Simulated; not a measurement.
# C2H6MgSn at 2 levels of theory: results, times and hardware

C2H6MgSn has 10 atoms, and is taken here as neutral and with spin multiplicity 1. A run at the r²SCAN-D4/def2-SVP level (102 basis functions) needed 1.7 s, on 2 threads of an Intel Xeon at 2.7 GHz. Every run below took under ten seconds.

Neighbour distances include: Mg–Sn 2.64 Å, Sn–C 2.28 to 2.52 Å, Mg–C 2.42 Å, C–C 1.43 Å. Single points, run with an electronic-structure code. Each one ran with 2 threads of an Intel Xeon at 2.7 GHz.
- r²SCAN-D4 (def2-SVP, 102 functions; no search from other starts; core potential): 1.7 s; energy −494.01978 hartree
- HF (STO-3G, 52 functions): 0.67 s; energy −6238.61457 hartree

No cost ratio is given, since the runs differ in settings.

The r²SCAN-D4/def2-SVP run was launched with `dft run input.yaml --threads 2 --pin off --max-ram 4350MiB --events-out events.jsonl --progress --plain --runs-dir runs`.

Each time is the wall time of a single run on a shared host, where other jobs can slow it. The program was a development build of December 2026, and later builds may differ in speed. Unless noted, its times include a search for a lower state from other starts. Results belong to these settings; their convergence is not shown here.
